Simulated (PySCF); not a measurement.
Timings for Dy4S4: r²SCAN, CAM-B3LYP and more

Dy4S4 has 8 atoms, and is taken here with a charge of +4 and with spin multiplicity 1. A run at the CAM-B3LYP level (204 basis functions) finished in 37 s in PySCF, on 4 threads of an Arm Neoverse V2, building on an earlier run.

Neighbour distances: Dy–Dy 3.94 Å, Dy–S 2.68 Å. Single points with forces, run with PySCF 2.14.0. Settings: Dy lcecp-1-SVP with ECP55, S def2-SVP (204 functions); density fitting; 9 f electrons in the core, outside the multiplicity; started from an earlier run. Each one ran with 4 threads of an Arm Neoverse V2.

Method     Energy (hartree)  HOMO–LUMO gap (eV)  Wall time
TPSS       −1739.68779       3.38                24 s
r²SCAN     −1739.55064       3.63                24 s
CAM-B3LYP  −1739.43918       7.16                37 s
ωB97X      −1739.54971       9.07                37 s

No ratio to TPSS is drawn for CAM-B3LYP or ωB97X, because of a start from an earlier run.

The CAM-B3LYP run was launched with:
    OMP_NUM_THREADS=4 python run.py

Each time is the wall time of a single run on a host shared with other jobs, which makes it rough. Results belong to these settings; their convergence is not shown here.
